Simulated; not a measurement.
# YN2: results and run times by method

YN2 has 3 atoms, and is taken here with a charge of +1 and with spin multiplicity 3, which need not be its ground state. A run at the RPA@PBE/def2-SVP level (59 basis functions) took 2.2 min, on 1 thread of an AMD EPYC 7R13 (Zen 3). Every run below took under five minutes.

Neighbour distances: Y–N 1.96 Å. Single points, run with an electronic-structure code. Settings: def2-SVP (59 functions); unrestricted; core potential. Each run used 1 thread of an AMD EPYC 7R13 (Zen 3).

| Method | Energy (hartree) | Correlation energy (hartree) | Wall time | Notes |
| --- | --- | --- | --- | --- |
| PBE | −147.09185 | – | 95 s |  |
| r²SCAN | −147.17210 | – | 3.8 min | also forces |
| HF | −146.27626 | – | 7.5 s |  |
| B3LYP | −147.21724 | – | 90 s |  |
| CAM-B3LYP | −147.11866 | – | 78 s |  |
| ωB97M-V | −147.09058 | – | 4.6 min | also forces |
| B2PLYP | −146.95992 | – | 84 s | 6 frozen orbitals |
| RPA@PBE | −146.70915 | −0.57924 | 2.2 min | 6 frozen orbitals |

No ratio to PBE is drawn for the higher levels, because of different settings or searches for a lower state. ⟨S²⟩ of the unrestricted determinant reaches 3.03, against 2.00 for a pure spin state.

The RPA@PBE run was launched with `dft run in.yaml --threads 1 --pin off --events-out ev --progress --plain --max-ram 4096MiB --backend cpu`.

Each time is the wall time of a single run on a host shared with other jobs, which makes it rough. The times of the program are those of a development build of December 2026. Unless noted, its times include a search for a lower state from other starts. Results belong to these settings; their convergence is not shown here.
